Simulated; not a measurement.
C2H5FO: results and run times by method

C2H5FO (SMILES CC=O.F) has 9 atoms, and is taken here as neutral and with spin multiplicity 1. A run at the CCSD(T)/def2-TZVPPD level (239 basis functions) finished in 28 s, on 4 threads of an Intel Xeon 6975P-C (Granite Rapids).

Neighbour distances: C–O 1.21 Å, C–C 1.49 Å, F–H 0.95 Å, C–H 1.09 to 1.11 Å. No bond of normal length joins HF and C2H4O, which come within 1.65 Å. Single points, run with an electronic-structure code. Hardware for each run: 4 threads of an Intel Xeon 6975P-C (Granite Rapids).

Method     Basis                        Energy (hartree)  Correlation energy (hartree)  HOMO–LUMO gap (eV)  Wall time  Notes
PBE-D4     def2-TZVPPD (239 functions)  −254.12481        –                             –                   0.85 s
revPBE-D4  def2-TZVPPD (239 functions)  −254.33799        –                             –                   0.90 s
B97M-V     def2-TZVPPD (239 functions)  −254.34050        –                             –                   2.9 s
r²SCAN-D4  def2-TZVPPD (239 functions)  −254.27302        –                             –                   1.4 s
HF         STO-3G (25 functions)        −249.52313        –                             –                   0.10 s
B3LYP-D4   def2-TZVPPD (239 functions)  −254.41721        –                             –                   1.2 s
HSE06-D4   def2-TZVPPD (239 functions)  −254.11794        –                             –                   1.4 s
PBE0-D4    def2-TZVPPD (239 functions)  −254.13044        –                             6.99                1.1 s
B2PLYP     def2-TZVPPD (239 functions)  −254.22957        –                             –                   2.7 s      4 frozen orbitals
MP2        def2-QZVPPD (423 functions)  −253.97683        −0.90718                      –                   10 s       4 frozen orbitals
CCSD(T)    def2-TZVPPD (239 functions)  −253.95739        −0.89831                      –                   28 s       4 frozen orbitals

With matching settings and hardware, PBE0-D4/def2-TZVPPD took about 0.40 times as long as B97M-V/def2-TZVPPD, B2PLYP/def2-TZVPPD about as long and CCSD(T)/def2-TZVPPD about 9.6 times. A ratio under one can come from fewer iterations or a quieter host. No ratio to B97M-V/def2-TZVPPD is drawn for MP2/def2-QZVPPD, since the runs differ in settings.

The CCSD(T)/def2-TZVPPD run was launched with:
    dft run in.yaml --threads 4 --pin off --events-out ev --progress --plain --max-ram 9574MiB

Times are wall-clock times, each measured once on a host shared with other jobs, which makes it rough. The program was a development build of December 2026, and later builds may differ in speed. Unless noted, its times include a search for a lower state from other starts. The results hold for the settings shown, and need not be converged.
